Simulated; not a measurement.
# GeSi2H3OF: results and run times by method

GeSi2H3OF (SMILES F[SiH2][O][Ge]#[SiH]) has 8 atoms, and is taken here as neutral and with spin multiplicity 1. A run at the r²SCAN-D4/def2-SVP level (111 basis functions) took 2.5 s, on 2 threads of an Arm Neoverse V1. Every run below took under ten seconds.

Neighbour distances include: Ge–Si 2.44 Å, Ge–O 1.84 Å, Si–F 1.62 Å, Si–O 1.59 Å. Single points, run with an electronic-structure code. Hardware for each run: 2 threads of an Arm Neoverse V1.

| Method | Basis | Energy (hartree) | Wall time | Notes |
| --- | --- | --- | --- | --- |
| r²SCAN-D4 | def2-SVP (111 functions) | −2832.17289 | 2.5 s | no search from other starts |
| HF | STO-3G (49 functions) | −2796.51550 | 0.32 s |  |

No cost ratio is given, since the runs differ in settings.

The r²SCAN-D4/def2-SVP run was launched with `dft run input.yaml --threads 2 --pin off --max-ram 4350MiB --events-out events.jsonl --progress --plain --runs-dir runs`.

Times are wall-clock times, each measured once on a shared host, where other jobs can slow it. The times of the program are those of a development build of December 2026. Unless noted, its times include a search for a lower state from other starts. The results hold for the settings shown, and need not be converged.
